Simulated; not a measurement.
# What PBE and r²SCAN cost for CoI2

The system is a crystal of composition CoI2. A relaxation of cell and atoms at the r²SCAN level (3 atoms, 12×12×8 k mesh) finished in 13 min, on 1 thread of an Arm Neoverse V2.

Starting cell: 3 atoms, space group P-3m1, edges of 3.892, 3.892 and 6.634 Å, angles of 90°, 90° and 120°, 29.01 Å³ per atom. Relaxations of cell and atoms, computed with an electronic-structure code. Further output: populations. Settings: spin-polarised.

| Method | Basis | k mesh | Relaxed volume (Å³/atom) | Gap (eV) | Net moment (μB) | Wall time | Hardware |
| --- | --- | --- | --- | --- | --- | --- | --- |
| PBE-D3(BJ) | PAW, 420 eV | 15×15×8 | 26.10 | none | 1.00 | 5.3 min | 1 thread, Intel Xeon Platinum 8488C (Sapphire Rapids) |
| r²SCAN | PAW, 500 eV | 12×12×8 | 32.67 | 1.04 | 3.00 | 13 min | 1 thread, Arm Neoverse V2 |

No ratio is drawn from the two times, since the runs differ in hardware and settings.

The r²SCAN run was launched with `dft run input.yaml --threads 1 --pin off --max-ram 2560MiB --backend cpu --events-out ev --progress --plain --runs-dir out`.

Each time is the wall time of a single run on a shared host, where other jobs can slow it. The times of the program are those of a development build of December 2026. With spin, its times can include a search for a lower state. Gaps are read on the k mesh, which can miss the band edges. Some runs may not have reached the lowest state. The results hold for the settings shown, and need not be converged.
